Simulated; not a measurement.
# What r²SCAN and CCSD(T) cost for C5H5FO2S

C5H5FO2S (SMILES O=COC1=CSC(F)C1) has 14 atoms, and is taken here as neutral and with spin multiplicity 1. A run at the CCSD(T)/def2-SVP level (155 basis functions) finished in 63 s, on 4 threads of an Arm Neoverse V1. Every run below took under five minutes.

Neighbour distances include: C–S 1.77 to 1.84 Å, C–F 1.38 Å, C–O 1.20 to 1.38 Å, C–C 1.35 to 1.52 Å. Single points, computed with an electronic-structure code. Hardware for each run: 4 threads of an Arm Neoverse V1.
- MP2 (def2-TZVPP, 360 functions; 13 frozen orbitals): 15 s; energy −840.78360 hartree, correlation energy −1.67636 hartree
- CCSD(T) (def2-SVP, 155 functions; 13 frozen orbitals): 63 s; energy −839.87131 hartree, correlation energy −1.42831 hartree

No ratio is drawn from the two times, since the runs differ in settings.

Another geometry was used too. Neighbour distances include: C–S 1.74 to 1.84 Å, C–F 1.37 Å, C–O 1.19 to 1.38 Å, C–C 1.33 to 1.52 Å. Single point, run with an electronic-structure code. Settings: def2-SVP (155 functions); no search from other starts. r²SCAN-D4 took 2.5 s on 4 threads of an Arm Neoverse V1. Result: energy −841.28720 hartree.

The CCSD(T)/def2-SVP run was launched with `dft run input.yaml --threads 4 --pin off --max-ram 7830MiB --events-out events.jsonl --progress --plain --runs-dir runs`.

Each time is the wall time of a single run on a shared host, where other jobs can slow it. The program was a development build of December 2026, and later builds may differ in speed. Unless noted, its times include a search for a lower state from other starts. The results hold for the settings shown, and need not be converged.
